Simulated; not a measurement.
# CCl3HfNO: results and run times by method

CCl3HfNO (SMILES O=C=[N][Hf]([Cl])([Cl])[Cl]) has 7 atoms, and is taken here as neutral and with spin multiplicity 3, which need not be its ground state. A run at the CCSD(T)/def2-SVP level (128 basis functions) finished in 2.0 min, on 2 threads of an Intel Xeon 6975P-C (Granite Rapids).

Neighbour distances: Hf–Cl 2.34 to 2.55 Å, Hf–N 2.02 Å, C–O 1.16 Å, C–N 1.21 Å. Single points, run with an electronic-structure code. Settings: unrestricted; core potential. Each one ran with 2 threads of an Intel Xeon 6975P-C (Granite Rapids).

| Method | Basis | Energy (hartree) | Correlation energy (hartree) | Wall time | Notes |
| --- | --- | --- | --- | --- | --- |
| MP2 | def2-TZVPP (275 functions) | −1594.87289 | −1.41227 | 55 s | 18 frozen orbitals |
| CCSD(T) | def2-SVP (128 functions) | −1593.88651 | −1.10875 | 2.0 min | 18 frozen orbitals |

No cost ratio is given, since the runs differ in settings.

Another geometry was used too. Neighbour distances: Hf–Cl 2.33 Å, Hf–N 2.01 Å, C–O 1.16 Å, C–N 1.21 Å. Single point, run with an electronic-structure code. Settings: def2-SVPD (179 functions); unrestricted; core potential. PBE0 took 4.0 min on 2 threads of an Intel Xeon 6975P-C (Granite Rapids). Result: energy −1595.63534 hartree.

The CCSD(T)/def2-SVP run was launched with `dft run input.yaml --threads 2 --pin off --max-ram 6090MiB --events-out events.jsonl --progress --plain --runs-dir runs`.

Each time is the wall time of a single run on a shared host, where other jobs can slow it. The program was a development build of December 2026, and later builds may differ in speed. Unless noted, its times include a search for a lower state from other starts. The results hold for the settings shown, and need not be converged.
